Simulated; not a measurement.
# How long does HSE06 take for Mo23AlS47?

The system is a supercell of composition Mo23AlS47. A run at the HSE06 level (71 atoms, 1×1×1 shifted k mesh) finished in 74 s, on one NVIDIA H100 GPU and 4 threads of an AMD EPYC 7R13 (Zen 3).

Cell: 71 atoms, edges of 10.816, 10.816 and 12.083 Å, angles of 90°, 90° and 120°, 17.24 Å³ per atom. Single points with forces, run with an electronic-structure code. Settings: a 1×1×1 shifted k mesh; spin-polarised; total moment held. Each one ran with one NVIDIA H100 GPU and 4 threads of an AMD EPYC 7R13 (Zen 3).

| Method | Basis | Gap (eV) | Largest force (eV/Å) | Net moment (μB) | Wall time |
| --- | --- | --- | --- | --- | --- |
| r²SCAN | PAW (an earlier set), 500 eV | 0.37 | 0.228 | 1.00 | 21 s |
| HSE06 | PAW (an earlier set), 420 eV | – | 0.590 | – | 74 s |

No cost ratio is given, since the runs differ in settings. At one k point in this cell, the results of HSE06 may be off.

Times are wall-clock times, each measured once on a shared host, where other jobs can slow it. Other jobs may have used the GPU too. The program was a development build of December 2026, and later builds may differ in speed. With spin, its times can include a search for a lower state. Gaps lie between the cell's highest filled and lowest empty level on the k mesh. Some runs may not have reached the lowest state. The results hold for the settings shown, and need not be converged.
